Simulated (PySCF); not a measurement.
The cost of calculations on C4H8O2

C4H8O2 (SMILES OCC1CCO1) has 14 atoms, and is taken here as neutral and with spin multiplicity 1. A TDDFT calculation at the PBE0/def2-SVPD level (190 basis functions) needed 14 s in PySCF, on 1 thread of an AMD EPYC 9R14 (Zen 4).

Neighbour distances: C–O 1.40 to 1.44 Å, C–C 1.53 Å, O–H 0.97 Å, C–H 1.09 to 1.10 Å. TDDFT calculations with polarisability, computed with PySCF 2.14.0 (with in-house routines). Settings: density fitting. Each one ran with 1 thread of an AMD EPYC 9R14 (Zen 4).

Method  Basis                      Lowest singlet excitation (eV)  HOMO–LUMO gap (eV)  Wall time  Notes
PBE0    def2-SVPD (190 functions)  6.84                            8.16                14 s       6 singlets and 2 triplets
WP04    def2-TZVP (234 functions)  7.43                            8.16                16 s       3 singlets

No cost ratio is given, since the runs differ in settings.

Times are wall-clock times, each measured once on a host shared with other jobs, which makes it rough. The results hold for the settings shown, and need not be converged.
